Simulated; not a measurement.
# The cost of calculations on LaYAs2

The system is a crystal of composition LaYAs2. A run at the HSE06 level (4 atoms, 4×4×4 k mesh) took 63 s, on 4 threads of an Arm Neoverse N1. Every run below took under five minutes.

Cell: 4 atoms, space group R-3m, edges of 7.355 Å, angles of 33.6°, 27.18 Å³ per atom. Single points with forces and stress, run with an electronic-structure code. Settings: no spin polarisation.
- PBE (plane waves to 420 eV with PAW; 6×6×6 mesh): 3.3 s on 4 threads of an Arm Neoverse N1; no gap, pressure 0.0 GPa, largest force 0.009 eV/Å
- r²SCAN (plane waves to 500 eV with PAW; 6×6×6 mesh): 11 s on 2 threads of an Arm Neoverse V1; no gap, pressure 0.0 GPa, largest force 0.002 eV/Å
- HSE06 (plane waves to 420 eV with PAW; 4×4×4 mesh): 63 s on 4 threads of an Arm Neoverse N1; no gap, pressure −0.6 GPa, largest force 0.011 eV/Å

No ratio to PBE is drawn for r²SCAN or HSE06, since the runs differ in hardware or settings.

The HSE06 run was launched with `dft run input.yaml --threads 4 --pin off --max-ram 3686MiB --backend cpu --events-out ev --progress --plain --runs-dir out`.

Each time is the wall time of a single run on a host shared with other jobs, which makes it rough. The program was a development build of December 2026, and later builds may differ in speed. Results belong to these settings; their convergence is not shown here.
